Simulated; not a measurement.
# What r²SCAN and CCSD(T) cost for CH7ISi2

CH7ISi2 (SMILES C[SiH2][SiH2]I) has 11 atoms, and is taken here as neutral and with spin multiplicity 1. A run at the CCSD(T)/def2-SVP level (111 basis functions) finished in 14 s, on 2 threads of an Arm Neoverse V1. Every run below took under a minute.

Neighbour distances include: Si–I 2.48 Å, Si–Si 2.35 Å, Si–C 1.88 Å, Si–H 1.49 to 1.50 Å. Single points, computed with an electronic-structure code. Settings: core potential. Each run used 2 threads of an Arm Neoverse V1.

| Method | Basis | Energy (hartree) | Correlation energy (hartree) | Wall time | Notes |
| --- | --- | --- | --- | --- | --- |
| MP2 | def2-TZVPP (263 functions) | −917.48242 | −0.92716 | 9.0 s | 15 frozen orbitals |
| CCSD(T) | def2-SVP (111 functions) | −916.83560 | −0.54072 | 14 s | 15 frozen orbitals |

No ratio is drawn from the two times, since the runs differ in settings.

Another geometry was used too. Neighbour distances include: Si–I 2.49 Å, Si–Si 2.31 Å, Si–C 1.90 Å, Si–H 1.46 to 1.47 Å. Single point, computed with an electronic-structure code. Settings: def2-SVP (111 functions); no search from other starts; core potential. r²SCAN-D4 took 2.2 s on 2 threads of an Arm Neoverse V1. Result: energy −918.86451 hartree.

The CCSD(T)/def2-SVP run was launched with `dft run input.yaml --threads 2 --pin off --max-ram 4350MiB --events-out events.jsonl --progress --plain --runs-dir runs`.

Times are wall-clock times, each measured once on a host shared with other jobs, which makes it rough. The program was a development build of December 2026, and later builds may differ in speed. Unless noted, its times include a search for a lower state from other starts. The results hold for the settings shown, and need not be converged.
